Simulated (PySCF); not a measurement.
# Timings for C5H8O3: PW91 and PBE0

C5H8O3 (SMILES CC(=O)OC(C)C=O) has 16 atoms, and is taken here as neutral and with spin multiplicity 1. An NMR calculation at the PBE0/pcSseg-1 level (176 basis functions) took 35 s in PySCF, on 1 thread of an Arm Neoverse V1. Every run below took under a minute.

Neighbour distances: C–O 1.19 to 1.42 Å, C–C 1.50 to 1.53 Å, C–H 1.09 to 1.11 Å. NMR calculations with field gradients, run with PySCF 2.14.0 (with in-house routines). Settings: density fitting. Each run used 1 thread of an Arm Neoverse V1.
- PW91 (STO-3G, 48 functions; continuum solvent, methanol; also a triplet excitation): 7.5 s; mean C shielding 162.3 ppm, mean H shielding 29.77 ppm, HOMO–LUMO gap 3.52 eV
- PBE0 (pcSseg-1, 176 functions; also fields on a grid): 35 s; mean C shielding 87.9 ppm, mean H shielding 28.49 ppm, HOMO–LUMO gap 6.77 eV

No cost ratio is given, since the runs differ in settings.

Each time is the wall time of a single run on a shared host, where other jobs can slow it. The results hold for the settings shown, and need not be converged.
